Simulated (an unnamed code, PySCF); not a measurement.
# What PBE and CCSD(T) cost for C6O6W

C6O6W has 13 atoms, and is taken here as neutral and with spin multiplicity 1. A run at the CCSD(T)/def2-SVP level (200 basis functions) finished in PySCF.

Neighbour distances: W–C 2.07 Å, C–O 1.14 Å. Single points, run with the unnamed code. Settings: def2-TZVPP; core potential.

| Method | Energy (hartree) | Wall time | Hardware | Notes |
| --- | --- | --- | --- | --- |
| PBE-D4 | −746.88484 | 1.9 s | 8 threads, AMD EPYC 9R45 (Zen 5) | also forces |
| r²SCAN-D4 | −747.24413 | 3.1 s | 8 threads, AMD EPYC 9R45 (Zen 5) | also forces |
| B3LYP-D4 | −747.57282 | 4.3 s | 8 threads, AMD EPYC 9R45 (Zen 5) | also forces |
| PBE0-D4 | −746.77947 | 4.3 s | 8 threads, AMD EPYC 9R45 (Zen 5) | also forces |
| ωB97M-V | −747.26917 | 8.9 s | 8 threads, AMD EPYC 9R45 (Zen 5) | also forces |
| B2PLYP | −746.97841 | 6.1 s | 1 × NVIDIA H100 + 4 threads, AMD EPYC 7R13 (Zen 3) |  |
| MP2 | −745.99557 | 4.0 s | 1 × NVIDIA H100 + 4 threads, AMD EPYC 7R13 (Zen 3) |  |
| CCSD(T) | −746.04065 | 42 s | 1 × NVIDIA H100 + 4 threads, AMD EPYC 7R13 (Zen 3) |  |

On like hardware and at like settings, r²SCAN-D4 took about 1.6 times as long as PBE-D4, and ωB97M-V about 4.7 times. No ratio to PBE-D4 is drawn for B2PLYP, MP2 or CCSD(T), since the runs differ in hardware and settings.

Another geometry was used too. Neighbour distances: W–C 2.07 Å, C–O 1.15 Å. Single points, run with the unnamed code. Settings: def2-SVP (200 functions); no search from other starts; core potential; started from an earlier run. Hardware for each run: 4 threads of an Intel Xeon 6975P-C (Granite Rapids).

| Method | Energy (hartree) | Correlation energy (hartree) | HOMO–LUMO gap (eV) | Wall time | Notes |
| --- | --- | --- | --- | --- | --- |
| PBE-D4 | −746.07647 | – | 3.52 | 3.3 s |  |
| RPA@PBE | −745.34671 | −3.15469 | – | 7.5 s | 12 frozen orbitals |

No cost ratio is given, because of a start from an earlier run.

Neighbour distances: W–C 2.07 Å, C–O 1.14 Å. Single points, run with PySCF 2.14.0. Settings: density fitting; core potential. Each run used 4 threads of an Intel Xeon 6975P-C (Granite Rapids).

| Method | Basis | Energy (hartree) | Correlation energy (hartree) | HOMO–LUMO gap (eV) | Notes |
| --- | --- | --- | --- | --- | --- |
| PBE-D4 | def2-TZVPP (428 functions) | −746.88494 | – | 3.49 |  |
| r²SCAN-D4 | def2-TZVPP (428 functions) | −747.24407 | – | 3.76 |  |
| PBE0-D4 | def2-TZVPP (428 functions) | −746.77945 | – | 5.17 |  |
| B2PLYP | def2-TZVPP (428 functions) | −746.97820 | – | – | 12 frozen orbitals |
| MP2 | def2-TZVPP (428 functions) | −745.99500 | −2.79652 | – | 12 frozen orbitals |
| CCSD(T) | def2-SVP (200 functions) | −744.60896 | −2.26159 | – | 12 frozen orbitals |

The CCSD(T)/def2-SVP run was launched with `python input.py`.

Times are wall-clock times, each measured once on a shared host, where other jobs can slow it. Other jobs may have used the GPU too. The times of the unnamed code are those of a development build of December 2026. Unless noted, its times include a search for a lower state from other starts. Results belong to these settings; their convergence is not shown here.
